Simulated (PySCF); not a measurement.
How long does CCSD(T) take for BHSBr2?

BHSBr2 has 5 atoms, and is taken here as neutral and with spin multiplicity 1. A run at the CCSD(T)/def2-TZVPP level (183 basis functions) finished in 3.9 min in PySCF, on 2 threads of an Intel Xeon Platinum 8259CL (Cascade Lake). Every run below took under five minutes.

Neighbour distances: B–Br 1.91 Å, B–S 1.78 Å, S–H 1.34 Å. Single points, run with PySCF 2.14.0. Settings: def2-TZVPP (183 functions); density fitting. Hardware for each run: 2 threads of an Intel Xeon Platinum 8259CL (Cascade Lake).

Method     Energy (hartree)  Correlation energy (hartree)  HOMO–LUMO gap (eV)  Dipole (D)  Wall time  Notes
PBE-D4     −5571.10177       –                             4.63                1.16        19 s
SVWN5      −5563.35206       –                             4.55                1.23        14 s
r²SCAN-D4  −5572.00844       –                             5.16                1.23        28 s
B3LYP-D4   −5572.16259       –                             6.27                1.20        18 s
PBE0-D4    −5571.31639       –                             6.67                1.22        15 s
ωB97M-V    −5571.76032       –                             10.84               1.24        69 s
PBE-QIDH   −5570.52155       –                             –                   –           15 s       34 frozen orbitals
MP2        −5568.34881       −0.59718                      –                   –           6.9 s      34 frozen orbitals
CCSD(T)    −5568.42333       −0.67170                      –                   –           3.9 min    34 frozen orbitals

At the same numerical settings on the same kind of machine, ωB97M-V took about 3.6 times as long as PBE-D4, PBE-QIDH about 0.80 times and CCSD(T) about 12 times. A ratio under one can come from fewer iterations or a quieter host. No ratio to PBE-D4 is drawn for MP2, because of possibly different loads on the hosts. MP2 gives 89 % of the correlation energy of CCSD(T).

The CCSD(T) run was launched with:
    python input.py

Each time is the wall time of a single run on a host shared with other jobs, which makes it rough. The results hold for the settings shown, and need not be converged.
